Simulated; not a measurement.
# C6H6F2O at 2 levels of theory: results, times and hardware

C6H6F2O (SMILES FCC1C=COC(F)=C1) has 15 atoms, and is taken here as neutral and with spin multiplicity 1. A run at the r²SCAN-D4/def2-SVP level (156 basis functions) finished in 2.6 s, on 4 threads of an Arm Neoverse V1.

Neighbour distances: C–F 1.34 to 1.37 Å, C–O 1.35 to 1.37 Å, C–C 1.32 to 1.54 Å, C–H 1.08 to 1.10 Å. Single points, run with an electronic-structure code. Each run used 4 threads of an Arm Neoverse V1.
- r²SCAN-D4 (def2-SVP, 156 functions; no search from other starts): 2.6 s; energy −506.46823 hartree
- HF (STO-3G, 51 functions): 0.26 s; energy −497.79533 hartree

No ratio is drawn from the two times, since the runs differ in settings.

The r²SCAN-D4/def2-SVP run was launched with `dft run input.yaml --threads 4 --pin off --max-ram 7830MiB --events-out events.jsonl --progress --plain --runs-dir runs`.

Each time is the wall time of a single run on a host shared with other jobs, which makes it rough. The program was a development build of December 2026, and later builds may differ in speed. Unless noted, its times include a search for a lower state from other starts. Results belong to these settings; their convergence is not shown here.
